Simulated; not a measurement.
# The cost of calculations on C2H7FGaN

C2H7FGaN (SMILES [CH3][GaH][NH]CF) has 12 atoms, and is taken here as neutral and with spin multiplicity 1. A run at the CCSD(T)/def2-TZVPP level (270 basis functions) finished in 6.5 min, on 4 threads of an Arm Neoverse V1. Every run below took under ten minutes.

Neighbour distances include: Ga–N 1.84 Å, Ga–C 1.96 Å, C–F 1.41 Å, C–N 1.40 Å. Single points, computed with an electronic-structure code. Hardware for each run: 4 threads of an Arm Neoverse V1.

| Method | Basis | Energy (hartree) | Correlation energy (hartree) | HOMO–LUMO gap (eV) | Dipole (D) | Wall time | Notes |
| --- | --- | --- | --- | --- | --- | --- | --- |
| PBE-D4 | def2-TZVPP (270 functions) | −2159.43030 | – | 4.72 | 1.59 | 3.1 s | also forces |
| r²SCAN-D4 | def2-TZVPP (270 functions) | −2159.85911 | – | 5.26 | 1.66 | 6.5 s | also forces |
| B3LYP-D4 | def2-TZVPP (270 functions) | −2160.06137 | – | 6.33 | 1.72 | 6.0 s | also forces |
| PBE0-D4 | def2-TZVPP (270 functions) | −2159.48482 | – | 6.84 | – | 3.9 s |  |
| ωB97X-V | def2-TZVPP (270 functions) | −2159.74003 | – | 11.18 | – | 10 s |  |
| B2PLYP | def2-TZVPP (270 functions) | −2159.45215 | – | – | – | 7.0 s | 13 frozen orbitals |
| MP2 | def2-QZVPP (527 functions) | −2158.46567 | −1.35433 | – | – | 34 s | 13 frozen orbitals |
| CCSD(T) | def2-TZVPP (270 functions) | −2158.17294 | −1.11289 | – | – | 6.5 min | 13 frozen orbitals |

On like hardware and at like settings, r²SCAN-D4/def2-TZVPP took about 2.1 times as long as PBE-D4/def2-TZVPP, and B3LYP-D4/def2-TZVPP about 2.0 times. No ratio to PBE-D4/def2-TZVPP is drawn for the other higher levels, since the runs differ in settings.

The CCSD(T)/def2-TZVPP run was launched with `dft run in.yaml --threads 4 --pin off --events-out ev --progress --plain --max-ram 10444MiB`.

Each time is the wall time of a single run on a shared host, where other jobs can slow it. The times of the program are those of a development build of December 2026. Unless noted, its times include a search for a lower state from other starts. The results hold for the settings shown, and need not be converged.
